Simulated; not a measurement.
# C2H8BCaO: results and run times by method

C2H8BCaO has 13 atoms, and is taken here with a charge of +1 and with spin multiplicity 1. A run at the r²SCAN-D4/def2-SVP level (120 basis functions) finished in 2.4 s, on 2 threads of an Arm Neoverse V2.

Neighbour distances include: Ca–O 2.13 Å, Ca–B 2.38 Å, B–O 1.35 Å, C–C 1.54 Å. Single points, run with an electronic-structure code. Hardware for each run: 2 threads of an Arm Neoverse V2.
- r²SCAN-D4 (def2-SVP, 120 functions; no search from other starts): 2.4 s; energy −858.08915 hartree
- HF (STO-3G, 41 functions): 0.18 s; energy −847.47890 hartree

No cost ratio is given, since the runs differ in settings.

The r²SCAN-D4/def2-SVP run was launched with `dft run input.yaml --threads 2 --pin off --max-ram 4350MiB --events-out events.jsonl --progress --plain --runs-dir runs`.

Times are wall-clock times, each measured once on a shared host, where other jobs can slow it. The program was a development build of December 2026, and later builds may differ in speed. Unless noted, its times include a search for a lower state from other starts. Results belong to these settings; their convergence is not shown here.
